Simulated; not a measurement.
# V4P2Te at 2 levels of theory: results, times and hardware

The system is a crystal of composition V4P2Te. A run at the r²SCAN level (7 atoms, 8×8×8 k mesh) needed 31 s, on 1 thread of an AMD EPYC 9R45 (Zen 5). Every run below took under a minute.

Starting cell: 7 atoms, space group Cmmm, edges of 5.936, 5.936 and 4.421 Å, angles of 90°, 90° and 136.1°, 15.42 Å³ per atom. Relaxation of cell and atoms, run with an electronic-structure code. Settings: plane waves to 420 eV with PAW; an 8×8×8 k mesh; no spin polarisation. PBE took 58 s on 1 thread of an AMD EPYC 9R45 (Zen 5). Result: relaxed volume 15.39 Å³/atom, no gap.

Another cell: 7 atoms, space group Cmmm, edges of 5.919, 5.919 and 4.425 Å, angles of 90°, 90° and 136°, 15.39 Å³ per atom. Single point with forces and stress, computed with an electronic-structure code. Settings: plane waves to 500 eV with PAW; an 8×8×8 k mesh; no spin polarisation. r²SCAN took 31 s on 1 thread of an AMD EPYC 9R45 (Zen 5). Result: no gap, pressure −1.5 GPa, largest force 0.202 eV/Å.

The r²SCAN run was launched with `dft run input.yaml --threads 1 --pin off --max-ram 2560MiB --backend cpu --events-out ev --progress --plain --runs-dir out`.

Each time is the wall time of a single run on a shared host, where other jobs can slow it. The program was a development build of December 2026, and later builds may differ in speed. The results hold for the settings shown, and need not be converged.
